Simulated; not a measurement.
What PBE and CCSD(T) cost for ZnSiH3

ZnSiH3 has 5 atoms, and is taken here as neutral and with spin multiplicity 2. A run at the CCSD(T)/def2-TZVPP level (148 basis functions) needed 15 s, on 2 threads of an AMD EPYC 9R45 (Zen 5). Every run below took under a minute.

Neighbour distances: Zn–Si 2.34 Å, Zn–H 1.55 Å, Si–H 1.49 Å. Single points, run with an electronic-structure code. Settings: def2-TZVPP (148 functions); unrestricted. Hardware for each run: 2 threads of an AMD EPYC 9R45 (Zen 5).

Method     Energy (hartree)  Correlation energy (hartree)  Wall time  Notes
PBE-D4     −2070.21801       –                             0.80 s
r²SCAN-D4  −2070.59696       –                             1.6 s
B3LYP-D4   −2070.71884       –                             1.2 s
PBE0-D4    −2070.26563       –                             1.1 s
ωB97M-V    −2070.50298       –                             3.5 s
CCSD(T)    −2069.05794       −0.62130                      15 s       14 frozen orbitals

No ratio to PBE-D4 is drawn for the higher levels, because of different settings or searches for a lower state.

The CCSD(T) run was launched with:
    dft run in.yaml --threads 2 --pin off --events-out ev --progress --plain --max-ram 4352MiB

Times are wall-clock times, each measured once on a shared host, where other jobs can slow it. The times of the program are those of a development build of December 2026. Unless noted, its times include a search for a lower state from other starts. Results belong to these settings; their convergence is not shown here.
